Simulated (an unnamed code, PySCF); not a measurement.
# The cost of calculations on C4H3F2NSe

C4H3F2NSe (SMILES Cc1n[se]c(F)c1F) has 11 atoms, and is taken here as neutral and with spin multiplicity 1. A run at the CCSD(T)/def2-SVP level (145 basis functions) took 50 s in the unnamed code, on 4 threads of an Arm Neoverse V1.

Neighbour distances include: N–Se 1.85 Å, C–Se 1.88 Å, C–F 1.33 to 1.34 Å, C–N 1.32 Å. Single points, computed with the unnamed code. Each run used 4 threads of an Arm Neoverse V1.

| Method | Basis | Energy (hartree) | Correlation energy (hartree) | Wall time | Notes |
| --- | --- | --- | --- | --- | --- |
| MP2 | def2-TZVPP (307 functions) | −2808.09016 | −1.60343 | 11 s | 16 frozen orbitals |
| CCSD(T) | def2-SVP (145 functions) | −2807.05878 | −1.36280 | 50 s | 16 frozen orbitals |

No cost ratio is given, since the runs differ in settings.

Another geometry was used too. Neighbour distances include: N–Se 1.78 Å, C–Se 1.86 Å, C–F 1.33 to 1.34 Å, C–N 1.30 Å. TDDFT calculation with polarisability, run with PySCF 2.14.0 (with in-house routines). Settings: def2-SVPD (211 functions); density fitting; PBE0 (6 singlets and 2 triplets). Result: lowest singlet excitation 4.76 eV, HOMO–LUMO gap 6.15 eV.

Neighbour distances include: N–Se 1.78 Å, C–Se 1.86 Å, C–F 1.33 to 1.34 Å, C–N 1.30 Å. Single point, computed with the unnamed code. Settings: def2-SVP (145 functions); no search from other starts. r²SCAN-D4 took 2.4 s on 4 threads of an Arm Neoverse V1. Result: energy −2809.36924 hartree.

The CCSD(T)/def2-SVP run was launched with `dft run input.yaml --threads 4 --pin off --max-ram 7830MiB --events-out events.jsonl --progress --plain --runs-dir runs`.

Each time is the wall time of a single run on a host shared with other jobs, which makes it rough. The unnamed code was a development build of December 2026, and later builds may differ in speed. Unless noted, its times include a search for a lower state from other starts. Results belong to these settings; their convergence is not shown here.
